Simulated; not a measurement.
The cost of calculations on NbHg3Sb4

The system is a crystal of composition NbHg3Sb4. A run at the r²SCAN level (8 atoms, 4×4×10 k mesh) needed 1.7 min, on 1 thread of an Arm Neoverse V1. Every run below took under five minutes.

Cell: 8 atoms, space group Cmmm, edges of 8.373, 8.373 and 3.097 Å, angles of 90°, 90° and 91.5°, 27.13 Å³ per atom. Single points with forces and stress, run with an electronic-structure code. Settings: a 4×4×10 k mesh; no spin polarisation. Each one ran with 1 thread of an Arm Neoverse V1.

Method  Basis        Gap (eV)  Pressure (GPa)  Largest force (eV/Å)  Wall time  Notes
PBE     PAW, 420 eV  none      0.0             0.000                 4.1 min    also bands on a path, DOS, Bader charges and populations
r²SCAN  PAW, 500 eV  none      −1.2            0.066                 1.7 min

No ratio is drawn from the two times, since the runs differ in settings.

The r²SCAN run was launched with:
    dft run input.yaml --threads 1 --pin off --max-ram 2560MiB --backend cpu --events-out ev --progress --plain --runs-dir out

Each time is the wall time of a single run on a host shared with other jobs, which makes it rough. The times of the program are those of a development build of December 2026. The results hold for the settings shown, and need not be converged.
